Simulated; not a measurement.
How long does PBE0 take for B12?

B12 has 12 atoms, and is taken here with a charge of −1 and with spin multiplicity 2. A run at the PBE0-D4/def2-TZVP level (372 basis functions) needed 2.2 min, on 4 threads of an Arm Neoverse V2. Every run below took under five minutes.

Neighbour distances: B–B 1.53 to 2.05 Å. Single points, computed with an electronic-structure code. Settings: def2-TZVP (372 functions); unrestricted; no search from other starts. Each one ran with 4 threads of an Arm Neoverse V2.

Method     Energy (hartree)  Wall time  Notes
PBE-D4     −297.65789        44 s       started from an earlier run
r²SCAN-D4  −297.91630        1.7 min    started from an earlier run
PBE0-D4    −297.69012        2.2 min

No ratio to PBE-D4 is drawn for r²SCAN-D4 or PBE0-D4, because of different settings or a start from an earlier run.

The PBE0-D4 run was launched with:
    dft run in.yaml --threads 4 --pin off --events-out ev --progress --plain --max-ram 6963MiB

Each time is the wall time of a single run on a shared host, where other jobs can slow it. The times of the program are those of a development build of December 2026. Results belong to these settings; their convergence is not shown here.
